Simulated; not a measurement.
What PBEsol and r²SCAN cost for ScTa23O60

The system is a supercell of composition ScTa23O60 with a charge of −1 per cell. A run at the r²SCAN level (84 atoms, 1×1×1 k mesh) took 5.1 s, on one NVIDIA H100 GPU and 4 threads of an AMD EPYC 7R13 (Zen 3). Every run below took under ten seconds.

Cell: 84 atoms, edges of 13.272, 13.272 and 10.709 Å, angles of 90°, 90° and 50.9°, 17.42 Å³ per atom. Single points with forces, computed with an electronic-structure code. Settings: a 1×1×1 k mesh; spin-polarised; total moment held. Hardware for each run: one NVIDIA H100 GPU and 4 threads of an AMD EPYC 7R13 (Zen 3).

Method  Basis                         Gap (eV)  Largest force (eV/Å)  Net moment (μB)  Wall time  Notes
PBEsol  PAW (an earlier set), 420 eV  0.09      0.045                 1.00             4.2 s      started from an earlier run
r²SCAN  PAW (an earlier set), 500 eV  0.31      0.598                 1.00             5.1 s

No ratio is drawn from the two times, since the runs differ in settings.

Each time is the wall time of a single run on a shared host, where other jobs can slow it. Other jobs may have used the GPU too. The times of the program are those of a development build of December 2026. With spin, its times can include a search for a lower state. Gaps lie between the cell's highest filled and lowest empty level on the k mesh. Results belong to these settings; their convergence is not shown here.
